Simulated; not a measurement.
# The cost of calculations on CHFOZn

CHFOZn has 5 atoms, and is taken here as neutral and with spin multiplicity 1. A run at the r²SCAN-D4/def2-SVP level (78 basis functions) finished in 3.6 s, on 1 thread of an Arm Neoverse N1. Every run below took under ten seconds.

Neighbour distances: Zn–C 2.17 Å, C–O 1.17 Å, F–H 0.97 Å. No bond of normal length joins COZn and HF, which come within 1.59 Å. Single points, computed with an electronic-structure code. Each run used 1 thread of an Arm Neoverse N1.

| Method | Basis | Energy (hartree) | Wall time | Notes |
| --- | --- | --- | --- | --- |
| r²SCAN-D4 | def2-SVP (78 functions) | −1992.57209 | 3.6 s | no search from other starts |
| HF | STO-3G (34 functions) | −1966.97683 | 2.8 s |  |

No ratio is drawn from the two times, since the runs differ in settings.

The r²SCAN-D4/def2-SVP run was launched with `dft run input.yaml --threads 1 --pin off --max-ram 2610MiB --events-out events.jsonl --progress --plain --runs-dir runs`.

Times are wall-clock times, each measured once on a shared host, where other jobs can slow it. The program was a development build of December 2026, and later builds may differ in speed. Unless noted, its times include a search for a lower state from other starts. Results belong to these settings; their convergence is not shown here.
